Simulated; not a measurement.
# The cost of calculations on Si48NH19

The system is a slab of composition Si48NH19. A run at the HSE06-D3(BJ) level (68 atoms, 1×1×1 k mesh) needed 18 s, on one NVIDIA H100 GPU and 4 threads of an AMD EPYC 7R13 (Zen 3). Every run below took under a minute.

Cell: 68 atoms, edges of 10.862, 10.862 and 23.428 Å, angles of 90°. Single points, run with an electronic-structure code. Settings: a 1×1×1 k mesh; no spin polarisation. Hardware for each run: one NVIDIA H100 GPU and 4 threads of an AMD EPYC 7R13 (Zen 3).

| Method | Basis | Gap (eV) | Largest force (eV/Å) | Wall time | Notes |
| --- | --- | --- | --- | --- | --- |
| LDA | PAW, 420 eV | 0.46 | 0.580 | 4.5 s | also forces |
| PBE-D3(BJ) | PAW, 420 eV | 0.51 | 0.306 | 7.0 s | also forces |
| r²SCAN+rVV10 | PAW, 500 eV | 0.65 | 0.463 | 23 s | also forces |
| HSE06-D3(BJ) | PAW, 420 eV | 1.03 | – | 18 s |  |

No ratio to PBE-D3(BJ) is drawn for r²SCAN+rVV10 or HSE06-D3(BJ), since the runs differ in settings. From PBE-D3(BJ) to HSE06-D3(BJ) the gap goes from 0.51 to 1.03 eV.

Times are wall-clock times, each measured once on a shared host, where other jobs can slow it. Other jobs may have used the GPU too. The program was a development build of December 2026, and later builds may differ in speed. Gaps lie between the cell's highest filled and lowest empty level on the k mesh. Results belong to these settings; their convergence is not shown here.
